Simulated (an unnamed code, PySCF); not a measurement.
C8H6 at 3 levels of theory: results, times and hardware

C8H6 (SMILES C#CC1=CC2C=CC12) has 14 atoms, and is taken here as neutral and with spin multiplicity 1. An NMR calculation at the PBE0/pcSseg-1 level (166 basis functions) finished in PySCF.

Neighbour distances: C–C 1.20 to 1.56 Å, C–H 1.05 to 1.08 Å. Single points, run with the unnamed code. Each run used 4 threads of an Arm Neoverse V1.

Method     Basis                     Energy (hartree)  Wall time  Notes
r²SCAN-D4  def2-SVP (142 functions)  −307.85339        1.9 s      no search from other starts
HF         STO-3G (46 functions)     −302.49960        0.20 s

No ratio is drawn from the two times, since the runs differ in settings.

Neighbour distances: C–C 1.20 to 1.56 Å, C–H 1.05 to 1.08 Å. NMR calculation with fields on a grid, computed with PySCF 2.14.0 (with in-house routines). Settings: pcSseg-1 (166 functions); density fitting; PBE0. Result: mean C shielding 74.4 ppm, mean H shielding 26.36 ppm, HOMO–LUMO gap 5.67 eV.

The r²SCAN-D4/def2-SVP run was launched with:
    dft run input.yaml --threads 4 --pin off --max-ram 7830MiB --events-out events.jsonl --progress --plain --runs-dir runs

Each time is the wall time of a single run on a shared host, where other jobs can slow it. The unnamed code was a development build of December 2026, and later builds may differ in speed. Unless noted, its times include a search for a lower state from other starts. The results hold for the settings shown, and need not be converged.
